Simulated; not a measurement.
# The cost of calculations on C2OTe

C2OTe (SMILES O=C=C=[Te]) has 4 atoms, and is taken here as neutral and with spin multiplicity 3, which need not be its ground state. A run at the CCSD(T)/def2-TZVPP level (143 basis functions) needed 79 s, on 1 thread of an Arm Neoverse V1. Every run below took under five minutes.

Neighbour distances: C–Te 1.94 Å, C–O 1.19 Å, C–C 1.29 Å. Single points, computed with an electronic-structure code. Settings: unrestricted; core potential. Each one ran with 1 thread of an Arm Neoverse V1.

| Method | Basis | Energy (hartree) | Correlation energy (hartree) | Dipole (D) | Wall time | Notes |
| --- | --- | --- | --- | --- | --- | --- |
| PBE0 | def2-TZVPD (173 functions) | −419.28247 | – | 2.79 | 14 s | also forces |
| CCSD(T) | def2-TZVPP (143 functions) | −418.55742 | −0.97333 | – | 79 s | 7 frozen orbitals |

No cost ratio is given, since the runs differ in settings.

The CCSD(T)/def2-TZVPP run was launched with `dft run input.yaml --threads 1 --pin off --max-ram 2610MiB --events-out events.jsonl --progress --plain --runs-dir runs`.

Times are wall-clock times, each measured once on a shared host, where other jobs can slow it. The program was a development build of December 2026, and later builds may differ in speed. Unless noted, its times include a search for a lower state from other starts. Results belong to these settings; their convergence is not shown here.
